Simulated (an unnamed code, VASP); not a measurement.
# What r²SCAN cost for LiScCl4

The system is a periodic cell of composition LiScCl4. A relaxation of cell and atoms at the r²SCAN+rVV10 level (6 atoms, 4×6×4 k mesh) finished in 2.6 min in the unnamed code, on 2 threads of an Arm Neoverse N1.

Starting cell: 6 atoms, edges of 6.056, 3.682 and 6.086 Å, angles of 90°, 95.6° and 90°, 22.50 Å³ per atom. Relaxation of cell and atoms, computed with the unnamed code. Settings: plane waves to 500 eV with PAW; a 4×6×4 k mesh; no spin polarisation. r²SCAN+rVV10 took 2.6 min on 2 threads of an Arm Neoverse N1. Result: relaxed volume 22.30 Å³/atom, gap 3.21 eV.

The cell is the same as at the start above. Single point with forces and stress, run with VASP 6.6.1. Settings: plane waves to 750 eV with PAW (Cl, Li_sv, Sc_sv); a 4×6×4 k mesh; no spin polarisation; PBEsol. Result: gap 2.82 eV, pressure 0.1 GPa, largest force 0.026 eV/Å.

The r²SCAN+rVV10 run was launched with `dft run input.yaml --threads 2 --pin off --max-ram 2211MiB --backend cpu --events-out ev --progress --plain --runs-dir out`.

Times are wall-clock times, each measured once on a host shared with other jobs, which makes it rough. The unnamed code was a development build of December 2026, and later builds may differ in speed. Gaps are read on the k mesh, which can miss the band edges. The results hold for the settings shown, and need not be converged.
